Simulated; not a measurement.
# InSi31C32 at 2 levels of theory: results, times and hardware

The system is a supercell of composition InSi31C32 with a charge of +1 per cell. A run at the HSE06 level (64 atoms, 1×1×1 shifted k mesh) finished in 4.4 min, on 7 threads of an Arm Neoverse V2.

Cell: 64 atoms, edges of 8.714 Å, angles of 90°, 10.34 Å³ per atom. Single point with forces, populations and analysis of states, run with an electronic-structure code. Settings: plane waves to 420 eV with PAW; a 1×1×1 shifted k mesh; spin-polarised; symmetry off. HSE06 took 4.4 min on 7 threads of an Arm Neoverse V2. Result: largest force 0.326 eV/Å.

At one k point in this cell, the results of HSE06 may be off.

Starting cell: 64 atoms, edges of 8.714 Å, angles of 90°, 10.34 Å³ per atom. Its atoms' positions may differ from those above. Relaxation of the atoms, computed with an electronic-structure code. Further output: populations. Settings: plane waves to 420 eV with PAW; a 1×1×1 shifted k mesh; spin-polarised; symmetry off. PBEsol took 47 s on 7 threads of an Arm Neoverse V2. Result: gap 0.25 eV, net moment 2.00 μB.

The HSE06 run was launched with `dft run in.yaml --threads 7 --pin off --max-ram 13300MiB --runs-dir r --events-out ev --progress --plain`.

Times are wall-clock times, each measured once on a host shared with other jobs, which makes it rough. The times of the program are those of a development build of December 2026. With spin, its times can include a search for a lower state. Gaps lie between the cell's highest filled and lowest empty level on the k mesh. The 1×1×1 mesh is coarse, and a denser one would cost more. The results hold for the settings shown, and need not be converged.
